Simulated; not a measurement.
# How long does r²SCAN take for Si47P?

The system is a supercell of composition Si47P with a charge of +1 per cell. A run at the r²SCAN level (48 atoms, 3×2×2 k mesh) needed 2.9 min, on 1 thread of an Arm Neoverse V2. Every run below took under ten minutes.

Starting cell: 48 atoms, edges of 7.332, 9.776 and 8.304 Å, angles of 90°, 90° and 120°, 10.74 Å³ per atom. Relaxation of the atoms, computed with an electronic-structure code. Further output: populations, fields on a grid and field gradients. Settings: plane waves to 420 eV with PAW; a 3×2×2 k mesh; no spin polarisation. PBE took 6.0 min on 1 thread of an Arm Neoverse V2. Result: no gap.

Cell: 48 atoms, edges of 7.332, 9.776 and 8.304 Å, angles of 90°, 90° and 120°, 10.74 Å³ per atom. Its atoms' positions may differ from those above. Single point with forces, stress, populations, fields on a grid and field gradients, computed with an electronic-structure code. Settings: plane waves to 500 eV with PAW; a 3×2×2 k mesh; no spin polarisation. r²SCAN took 2.9 min on 1 thread of an Arm Neoverse V2. Result: no gap, largest force 0.046 eV/Å.

The r²SCAN run was launched with `dft run input.yaml --threads 1 --pin off --max-ram 3072MiB --backend cpu --events-out ev --progress --plain --runs-dir out`.

Times are wall-clock times, each measured once on a shared host, where other jobs can slow it. The program was a development build of December 2026, and later builds may differ in speed. Results belong to these settings; their convergence is not shown here.
